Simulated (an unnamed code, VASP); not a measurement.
CsLiBr2 at 2 levels of theory: results, times and hardware

The system is a crystal of composition CsLiBr2. A relaxation of cell and atoms at the r²SCAN+rVV10 level (4 atoms, 6×6×6 k mesh) finished in 2.0 min in the unnamed code, on 2 threads of an Intel Xeon at 2.5 GHz (Skylake/Cascade Lake).

Starting cell: 4 atoms, space group R-3m, edges of 8.109 Å, angles of 30.8°, 30.94 Å³ per atom. Relaxation of cell and atoms, computed with the unnamed code. Settings: plane waves to 500 eV with PAW; a 6×6×6 k mesh; no spin polarisation. r²SCAN+rVV10 took 2.0 min on 2 threads of an Intel Xeon at 2.5 GHz (Skylake/Cascade Lake). Result: relaxed volume 31.30 Å³/atom, gap 4.45 eV.

Starting cell: 4 atoms, space group R-3m, edges of 7.777 Å, angles of 33.6°, 32.01 Å³ per atom. Relaxation of cell and atoms, computed with VASP 6.6.1. Settings: plane waves to 600 eV with PAW (Br, Cs_sv, Li_sv); a 6×6×6 k mesh; no spin polarisation; PBEsol. Result: relaxed volume 30.87 Å³/atom, gap 3.83 eV.

The r²SCAN+rVV10 run was launched with:
    dft run input.yaml --threads 2 --pin off --max-ram 2211MiB --backend cpu --events-out ev --progress --plain --runs-dir out

Each time is the wall time of a single run on a host shared with other jobs, which makes it rough. The times of the unnamed code are those of a development build of December 2026. Gaps are read on the k mesh, which can miss the band edges. Results belong to these settings; their convergence is not shown here.
